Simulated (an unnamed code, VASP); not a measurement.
# The cost of calculations on KAu2

The system is a crystal of composition KAu2.

Starting cell: 6 atoms, space group Fd-3m, edges of 5.755 Å, angles of 60°, 22.46 Å³ per atom. Relaxations of cell and atoms, run with the unnamed code. Settings: an 8×8×8 k mesh; no spin polarisation.
- PBE (plane waves to 420 eV with PAW): 28 s on 1 thread of an Intel Xeon 6975P-C (Granite Rapids); relaxed volume 23.37 Å³/atom, no gap
- r²SCAN (plane waves to 500 eV with PAW; also fields on a grid): 66 s on 1 thread of a virtual AMD Turin (Zen 5); relaxed volume 22.49 Å³/atom, no gap

No cost ratio is given, since the runs differ in hardware and settings.

Another cell: 6 atoms, space group Fd-3m, edges of 5.999 Å, angles of 60°, 25.44 Å³ per atom. Single point with fields on a grid, run with VASP 6.6.1. Settings: plane waves to 400 eV with PAW (Au, K_sv); a 2×2×2 k mesh; no spin polarisation. HSE06 result: no gap, pressure −2.1 GPa.

HSE06 includes a first step with PBE.

Each step of the HSE06 run was launched with `mpirun -np 1 vasp_std > vasp.out`.

Times are wall-clock times, each measured once on a shared host, where other jobs can slow it. The unnamed code was a development build of December 2026, and later builds may differ in speed. The 2×2×2 mesh is coarse, and a denser one would cost more. The results hold for the settings shown, and need not be converged.
